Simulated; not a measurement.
# C6H8: results and run times by method

C6H8 (SMILES C1=CC2CCC12) has 14 atoms, and is taken here as neutral and with spin multiplicity 1. A run at the r²SCAN-D4/def2-SVP level (124 basis functions) finished in 1.1 s, on 2 threads of an AMD EPYC 9R45 (Zen 5). Every run below took under ten seconds.

Neighbour distances: C–C 1.33 to 1.55 Å, C–H 1.08 to 1.09 Å. Single points, computed with an electronic-structure code. Each one ran with 2 threads of an AMD EPYC 9R45 (Zen 5).

| Method | Basis | Energy (hartree) | Wall time | Notes |
| --- | --- | --- | --- | --- |
| r²SCAN-D4 | def2-SVP (124 functions) | −233.04276 | 1.1 s | no search from other starts |
| HF | STO-3G (38 functions) | −229.00560 | 0.16 s |  |

No ratio is drawn from the two times, since the runs differ in settings.

The r²SCAN-D4/def2-SVP run was launched with `dft run input.yaml --threads 2 --pin off --max-ram 4350MiB --events-out events.jsonl --progress --plain --runs-dir runs`.

Each time is the wall time of a single run on a host shared with other jobs, which makes it rough. The times of the program are those of a development build of December 2026. Unless noted, its times include a search for a lower state from other starts. Results belong to these settings; their convergence is not shown here.
